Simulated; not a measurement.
# The cost of calculations on GdPdCd

The system is a periodic cell of composition GdPdCd. A relaxation of cell and atoms at the r²SCAN level (9 atoms, 8×6×6 k mesh) needed 24 min, on 8 threads of an Arm Neoverse N1.

Starting cell: 9 atoms, edges of 3.969, 7.640 and 7.640 Å, angles of 120.1°, 90° and 90°, 22.27 Å³ per atom. Relaxations of cell and atoms, computed with an electronic-structure code. Further output: populations and fields on a grid. Settings: an 8×6×6 k mesh; spin-polarised.

| Method | Basis | Relaxed volume (Å³/atom) | Gap (eV) | Net moment (μB) | Wall time | Hardware |
| --- | --- | --- | --- | --- | --- | --- |
| PBEsol | PAW, 420 eV | 21.28 | none | 21.46 | 5.7 min | 8 threads, Arm Neoverse V2 |
| r²SCAN | PAW, 500 eV | 21.99 | none | 22.57 | 24 min | 8 threads, Arm Neoverse N1 |

No cost ratio is given, since the runs differ in hardware and settings.

The r²SCAN run was launched with `dft run input.yaml --threads 8 --pin off --max-ram 14336MiB --backend cpu --events-out ev --progress --plain --runs-dir out`.

Times are wall-clock times, each measured once on a host shared with other jobs, which makes it rough. The times of the program are those of a development build of December 2026. Some runs may not have reached the lowest state. Results belong to these settings; their convergence is not shown here.
